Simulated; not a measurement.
# C4H2N2O at 3 levels of theory: results, times and hardware

C4H2N2O (SMILES N#CC1OC1C#N) has 9 atoms, and is taken here as neutral and with spin multiplicity 1. A run at the CCSD(T)/def2-SVP level (108 basis functions) finished in 9.9 s, on 2 threads of an Intel Xeon Platinum 8488C (Sapphire Rapids). Every run below took under a minute.

Neighbour distances: C–O 1.43 Å, C–N 1.17 Å, C–C 1.45 to 1.50 Å, C–H 1.11 Å. Single points, run with an electronic-structure code. Each run used 2 threads of an Intel Xeon Platinum 8488C (Sapphire Rapids).

| Method | Basis | Energy (hartree) | Correlation energy (hartree) | Wall time | Notes |
| --- | --- | --- | --- | --- | --- |
| MP2 | def2-TZVPP (245 functions) | −337.65736 | −1.22633 | 6.9 s | 7 frozen orbitals |
| CCSD(T) | def2-SVP (108 functions) | −337.10393 | −1.06725 | 9.9 s | 7 frozen orbitals |

No cost ratio is given, since the runs differ in settings.

Another geometry was used too. Neighbour distances: C–O 1.40 Å, C–N 1.14 Å, C–C 1.44 to 1.49 Å, C–H 1.09 Å. Single point, run with an electronic-structure code. Settings: def2-SVP (108 functions); no search from other starts. r²SCAN-D4 took 1.6 s on 2 threads of an Intel Xeon Platinum 8488C (Sapphire Rapids). Result: energy −337.80633 hartree, HOMO–LUMO gap 6.34 eV.

The CCSD(T)/def2-SVP run was launched with `dft run input.yaml --threads 2 --pin off --max-ram 5220MiB --events-out events.jsonl --progress --plain --runs-dir runs`.

Times are wall-clock times, each measured once on a host shared with other jobs, which makes it rough. The program was a development build of December 2026, and later builds may differ in speed. Unless noted, its times include a search for a lower state from other starts. The results hold for the settings shown, and need not be converged.
